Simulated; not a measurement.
# BSiH3SO at 6 levels of theory: results, times and hardware

BSiH3SO has 7 atoms, and is taken here as neutral and with spin multiplicity 1. A run at the CCSD(T)/def2-TZVPP level (188 basis functions) took 45 s, on 2 threads of an Arm Neoverse V2.

Neighbour distances include: Si–S 2.56 Å, B–S 1.71 Å, B–Si 1.95 Å, B–O 1.52 Å. Single points, computed with an electronic-structure code. Settings: def2-TZVPP (188 functions). Each one ran with 2 threads of an Arm Neoverse V2.
- PBE-D4: 2.0 s; energy −789.14977 hartree
- r²SCAN-D4: 5.0 s; energy −789.47164 hartree
- B3LYP-D4: 2.6 s; energy −789.62920 hartree
- PBE0-D4: 2.8 s; energy −789.20780 hartree, HOMO–LUMO gap 4.13 eV
- ωB97M-V: 9.5 s; energy −789.50131 hartree
- CCSD(T) (12 frozen orbitals): 45 s; energy −788.45914 hartree, correlation energy −0.69980 hartree

With matching settings and hardware, r²SCAN-D4 took about 2.5 times as long as PBE-D4, ωB97M-V about 4.7 times and CCSD(T) about 22 times.

The CCSD(T) run was launched with `dft run in.yaml --threads 2 --pin off --events-out ev --progress --plain --max-ram 4352MiB`.

Times are wall-clock times, each measured once on a shared host, where other jobs can slow it. The program was a development build of December 2026, and later builds may differ in speed. Unless noted, its times include a search for a lower state from other starts. The results hold for the settings shown, and need not be converged.
